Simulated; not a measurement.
# Pb3Se3: results and run times by method

Pb3Se3 has 6 atoms, and is taken here as neutral and with spin multiplicity 3, which need not be its ground state. A run at the MP2/def2-TZVP level (294 basis functions) finished in 1.7 min, on 4 threads of an Arm Neoverse V2, building on an earlier run. Every run below took under five minutes.

Neighbour distances: Pb–Pb 3.28 Å, Pb–Se 2.76 to 2.90 Å. Single points, run with an electronic-structure code. Settings: def2-TZVP (294 functions); unrestricted; no search from other starts; core potential; started from an earlier run. Each one ran with 4 threads of an Arm Neoverse V2.
- PBE-D4: 39 s; energy −7782.58404 hartree
- r²SCAN-D4: 95 s; energy −7783.78711 hartree
- LC-ωPBE: 64 s; energy −7782.57894 hartree
- PBE0-D4: 54 s; energy −7782.70313 hartree
- MP2 (39 frozen orbitals): 1.7 min; energy −7777.25480 hartree, correlation energy −1.98502 hartree

No ratio to PBE-D4 is drawn for the higher levels, because of a start from an earlier run.

The MP2 run was launched with `dft run in.yaml --threads 4 --pin off --events-out ev --progress --plain --max-ram 6963MiB`.

Times are wall-clock times, each measured once on a host shared with other jobs, which makes it rough. The program was a development build of December 2026, and later builds may differ in speed. Results belong to these settings; their convergence is not shown here.
